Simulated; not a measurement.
# Timings for Na4I3Cl: PBE and r²SCAN

The system is a crystal of composition Na4I3Cl. A run at the r²SCAN level (8 atoms, 6×6×6 k mesh) took 26 s, on 1 thread of an Intel Xeon 6975P-C (Granite Rapids).

Cell: 8 atoms, space group I4/mmm, edges of 7.786 Å, angles of 131.7°, 131.7° and 70.7°, 32.19 Å³ per atom. Single points, run with an electronic-structure code. Settings: a 6×6×6 k mesh; no spin polarisation. Each run used 1 thread of an Intel Xeon 6975P-C (Granite Rapids).

| Method | Basis | Gap (eV) | Pressure (GPa) | Wall time | Notes |
| --- | --- | --- | --- | --- | --- |
| PBE | PAW, 420 eV | 3.66 | – | 25 s | started from an earlier run; also bands on a path |
| r²SCAN | PAW, 500 eV | 4.40 | −0.6 | 26 s | also forces and stress |

No cost ratio is given, since the runs differ in settings.

The r²SCAN run was launched with `dft run input.yaml --threads 1 --pin off --max-ram 2560MiB --backend cpu --events-out ev --progress --plain --runs-dir out`.

Times are wall-clock times, each measured once on a shared host, where other jobs can slow it. The times of the program are those of a development build of December 2026. Gaps are read on the k mesh, which can miss the band edges. Results belong to these settings; their convergence is not shown here.
